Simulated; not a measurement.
# Cr2B2: results and run times by method

Cr2B2 has 4 atoms, and is taken here as neutral and with spin multiplicity 5, which need not be its ground state. A run at the RPA@PBE/def2-TZVP level (152 basis functions) finished in 8.5 s, on 4 threads of an Arm Neoverse V1, building on an earlier run.

Neighbour distances: Cr–Cr 2.55 Å, Cr–B 1.91 to 2.27 Å, B–B 1.64 Å. Single points, computed with an electronic-structure code. Settings: unrestricted; no search from other starts. Hardware for each run: 4 threads of an Arm Neoverse V1.

| Method | Basis | Energy (hartree) | Correlation energy (hartree) | Wall time | Notes |
| --- | --- | --- | --- | --- | --- |
| BLYP-D4 | def2-TZVP (152 functions) | −2138.54810 | – | 8.5 s | started from an earlier run |
| PBE-D4 | def2-TZVP (152 functions) | −2137.95069 | – | 10 s | started from an earlier run |
| r²SCAN-D4 | def2-TZVP (152 functions) | −2138.38512 | – | 25 s | started from an earlier run |
| HF | STO-3G (46 functions) | −2113.16332 | – | 1.8 s |  |
| B3LYP-D4 | def2-TZVP (152 functions) | −2138.48753 | – | 17 s | started from an earlier run |
| PBE0-D4 | def2-TZVP (152 functions) | −2137.94712 | – | 17 s | started from an earlier run |
| ωB97M-V | def2-TZVP (152 functions) | −2138.25662 | – | 62 s | started from an earlier run |
| RPA@PBE | def2-TZVP (152 functions) | −2137.16753 | −1.68440 | 8.5 s | 12 frozen orbitals; started from an earlier run |

No ratio to PBE-D4/def2-TZVP is drawn for the higher levels, because of a start from an earlier run. ⟨S²⟩ of the unrestricted determinant reaches 9.14, against 6.00 for a pure spin state.

The RPA@PBE/def2-TZVP run was launched with `dft run in.yaml --threads 4 --pin off --events-out ev --progress --plain --max-ram 3916MiB`.

Each time is the wall time of a single run on a shared host, where other jobs can slow it. The program was a development build of December 2026, and later builds may differ in speed. Results belong to these settings; their convergence is not shown here.
